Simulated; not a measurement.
# Timings for C16H10: PBE and PBE0

C16H10 (SMILES C1=Cc2cc3cc4cccc4ccc3c2=C1) has 26 atoms, and is taken here as neutral and with spin multiplicity 3, which need not be its ground state. A run at the PBE0-D4/def2-SVP level (274 basis functions) took 38 s, on 4 threads of an Arm Neoverse V2. Every run below took under a minute.

Neighbour distances: C–C 1.38 to 1.48 Å, C–H 1.10 Å. Single points, computed with an electronic-structure code. Settings: def2-SVP (274 functions); unrestricted; no search from other starts. Hardware for each run: 4 threads of an Arm Neoverse V2.

| Method | Energy (hartree) | Wall time | Notes |
| --- | --- | --- | --- |
| PBE-D4 | −614.43418 | 30 s | started from an earlier run |
| PBE0-D4 | −614.47449 | 38 s |  |

No cost ratio is given, since the runs differ in settings.

The PBE0-D4 run was launched with `dft run in.yaml --threads 4 --pin off --events-out ev --progress --plain --max-ram 6963MiB`.

Each time is the wall time of a single run on a shared host, where other jobs can slow it. The program was a development build of December 2026, and later builds may differ in speed. The results hold for the settings shown, and need not be converged.
